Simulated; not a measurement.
The cost of calculations on SiPH7SO

SiPH7SO has 11 atoms, and is taken here as neutral and with spin multiplicity 1. A run at the CCSD(T)/def2-TZVPP level (255 basis functions) needed 1.7 min, on 4 threads of an Arm Neoverse V2. Every run below took under five minutes.

Neighbour distances include: Si–P 2.26 Å, Si–O 1.65 Å, S–H 1.34 Å, P–H 1.42 Å. No bond of normal length joins SiPH5O and H2S, which come within 3.04 Å. The geometry need not be a minimum. Single points, run with an electronic-structure code. Each run used 4 threads of an Arm Neoverse V2.

Method     Basis                       Energy (hartree)  Correlation energy (hartree)  HOMO–LUMO gap (eV)  Wall time  Notes
BLYP-D4    def2-TZVPP (255 functions)  −1108.56616       –                             –                   1.7 s
PBE-D4     def2-TZVPP (255 functions)  −1108.01604       –                             –                   1.8 s
B97M-V     def2-TZVPP (255 functions)  −1108.29669       –                             –                   7.0 s
r²SCAN-D4  def2-TZVPP (255 functions)  −1108.46286       –                             –                   3.2 s
HF         STO-3G (39 functions)       −1093.58410       –                             –                   0.10 s
B3LYP-D4   def2-TZVPP (255 functions)  −1108.66207       –                             –                   2.4 s
PBE0-D4    def2-TZVPP (255 functions)  −1108.11136       –                             7.48                3.0 s
ωB97M-V    def2-TZVPP (255 functions)  −1108.47473       –                             –                   7.5 s
B2PLYP     def2-TZVPP (255 functions)  −1108.15420       –                             –                   4.6 s      16 frozen orbitals
MP2        def2-QZVPP (477 functions)  −1107.07311       −0.78173                      –                   22 s       16 frozen orbitals
RPA@PBE    def2-TZVPP (255 functions)  −1107.45918       −1.26058                      –                   4.1 s      16 frozen orbitals
CCSD(T)    def2-TZVPP (255 functions)  −1107.07377       −0.81681                      –                   1.7 min    16 frozen orbitals

With matching settings and hardware, B2PLYP/def2-TZVPP took about 2.6 times as long as PBE-D4/def2-TZVPP, RPA@PBE/def2-TZVPP about 2.3 times and CCSD(T)/def2-TZVPP about 59 times. No ratio to PBE-D4/def2-TZVPP is drawn for MP2/def2-QZVPP, since the runs differ in settings.

The CCSD(T)/def2-TZVPP run was launched with:
    dft run in.yaml --threads 4 --pin off --events-out ev --progress --plain --max-ram 9574MiB

Times are wall-clock times, each measured once on a shared host, where other jobs can slow it. The times of the program are those of a development build of December 2026. Unless noted, its times include a search for a lower state from other starts. Results belong to these settings; their convergence is not shown here.
